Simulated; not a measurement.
# How long does r²SCAN take for InF3?

The system is a crystal of composition InF3. A run at the r²SCAN level (8 atoms, 6×6×4 k mesh) took 8.5 s, on 1 thread of an Intel Xeon 6975P-C (Granite Rapids). Every run below took under five minutes.

Starting cell: 8 atoms, space group P6_3/mcm, edges of 5.206, 5.206 and 5.975 Å, angles of 90°, 90° and 120°, 17.53 Å³ per atom. Relaxation of cell and atoms, computed with an electronic-structure code. Settings: plane waves to 420 eV with PAW; a 6×6×4 k mesh; no spin polarisation. PBE took 60 s on 1 thread of an Intel Xeon 6975P-C (Granite Rapids). Result: relaxed volume 19.56 Å³/atom, gap 4.25 eV.

Another cell: 8 atoms, space group P6_3/mcm, edges of 5.486, 5.486 and 6.001 Å, angles of 90°, 90° and 120°, 19.56 Å³ per atom. Single point with forces and stress, run with an electronic-structure code. Settings: plane waves to 500 eV with PAW; a 6×6×4 k mesh; no spin polarisation. r²SCAN took 8.5 s on 1 thread of an Intel Xeon 6975P-C (Granite Rapids). Result: gap 4.99 eV, pressure −3.2 GPa, largest force 0.452 eV/Å.

The r²SCAN run was launched with `dft run input.yaml --threads 1 --pin off --max-ram 2560MiB --backend cpu --events-out ev --progress --plain --runs-dir out`.

Times are wall-clock times, each measured once on a shared host, where other jobs can slow it. The program was a development build of December 2026, and later builds may differ in speed. Gaps are read on the k mesh, which can miss the band edges. Results belong to these settings; their convergence is not shown here.
